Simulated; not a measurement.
# C2H6InN at 2 levels of theory: results, times and hardware

C2H6InN has 10 atoms, and is taken here as neutral and with spin multiplicity 3, which need not be its ground state. A run at the revPBE0/def2-SVP level (98 basis functions) finished in 9.0 s, on 4 threads of an Arm Neoverse N1. Every run below took under a minute.

Neighbour distances include: In–N 2.55 Å, In–C 2.16 Å, C–N 1.27 Å, C–C 1.49 Å. Single point, run with an electronic-structure code. Settings: def2-SVP (98 functions); unrestricted; density fitting; scalar-relativistic; core potential. revPBE0 took 9.0 s on 4 threads of an Arm Neoverse N1. Result: energy −324.43444 hartree.

Another geometry was used too. Neighbour distances include: In–N 2.35 Å, In–C 1.99 Å, C–N 1.17 Å, C–C 1.37 Å. The geometry need not be a minimum. Single point with forces, run with an electronic-structure code. Settings: STO-3G (48 functions); unrestricted. ωB97 took 31 s on 4 threads of an Arm Neoverse N1. Result: energy −5817.78268 hartree, dipole 0.64 D.

The revPBE0/def2-SVP run was launched with `dft run in.yaml --threads 4 --pin off --events-out ev --progress --plain --max-ram 10444MiB`.

Times are wall-clock times, each measured once on a host shared with other jobs, which makes it rough. The times of the program are those of a development build of December 2026. Unless noted, its times include a search for a lower state from other starts. Results belong to these settings; their convergence is not shown here.
